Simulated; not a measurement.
# CH5LiOSi2: results and run times by method

CH5LiOSi2 has 10 atoms, and is taken here as neutral and with spin multiplicity 1. A run at the CCSD(T)/def2-SVP level (98 basis functions) needed 4.2 s, on 2 threads of an Arm Neoverse V2. Every run below took under ten seconds.

Neighbour distances include: Si–Si 2.61 Å, Si–O 1.69 to 1.90 Å, Si–C 1.87 to 1.95 Å, Li–Si 2.40 Å. Single points, run with an electronic-structure code. Each one ran with 2 threads of an Arm Neoverse V2.
- PBE0 (def2-TZVPD, 225 functions; also forces): 7.2 s; energy −702.59277 hartree, HOMO–LUMO gap 4.05 eV, dipole 4.45 D
- MP2 (def2-TZVPP, 235 functions; 12 frozen orbitals): 4.2 s; energy −701.79079 hartree, correlation energy −0.69218 hartree
- CCSD(T) (def2-SVP, 98 functions; 12 frozen orbitals): 4.2 s; energy −701.33527 hartree, correlation energy −0.58733 hartree

No ratio to PBE0/def2-TZVPD is drawn for MP2/def2-TZVPP or CCSD(T)/def2-SVP, since the runs differ in settings.

The CCSD(T)/def2-SVP run was launched with `dft run input.yaml --threads 2 --pin off --max-ram 4350MiB --events-out events.jsonl --progress --plain --runs-dir runs`.

Each time is the wall time of a single run on a host shared with other jobs, which makes it rough. The times of the program are those of a development build of December 2026. Unless noted, its times include a search for a lower state from other starts. The results hold for the settings shown, and need not be converged.
